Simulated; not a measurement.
# The cost of calculations on SnSi2H2ClF

SnSi2H2ClF (SMILES F[SiH2][Si]#[Sn][Cl]) has 7 atoms, and is taken here as neutral and with spin multiplicity 1. A run at the r²SCAN-D4/def2-SVP level (104 basis functions) took 2.4 s, on 2 threads of an Intel Xeon Platinum 8259CL (Cascade Lake).

Neighbour distances include: Sn–Cl 2.42 Å, Sn–Si 2.63 Å, Si–Si 2.35 Å, Si–F 1.63 Å. Single points, run with an electronic-structure code. Each one ran with 2 threads of an Intel Xeon Platinum 8259CL (Cascade Lake).
- r²SCAN-D4 (def2-SVP, 104 functions; no search from other starts; core potential): 2.4 s; energy −1354.11984 hartree, HOMO–LUMO gap 0.99 eV
- HF (STO-3G, 61 functions): 1.3 s; energy −7088.28499 hartree

No ratio is drawn from the two times, since the runs differ in settings.

The r²SCAN-D4/def2-SVP run was launched with `dft run input.yaml --threads 2 --pin off --max-ram 4350MiB --events-out events.jsonl --progress --plain --runs-dir runs`.

Times are wall-clock times, each measured once on a shared host, where other jobs can slow it. The program was a development build of December 2026, and later builds may differ in speed. Unless noted, its times include a search for a lower state from other starts. The results hold for the settings shown, and need not be converged.
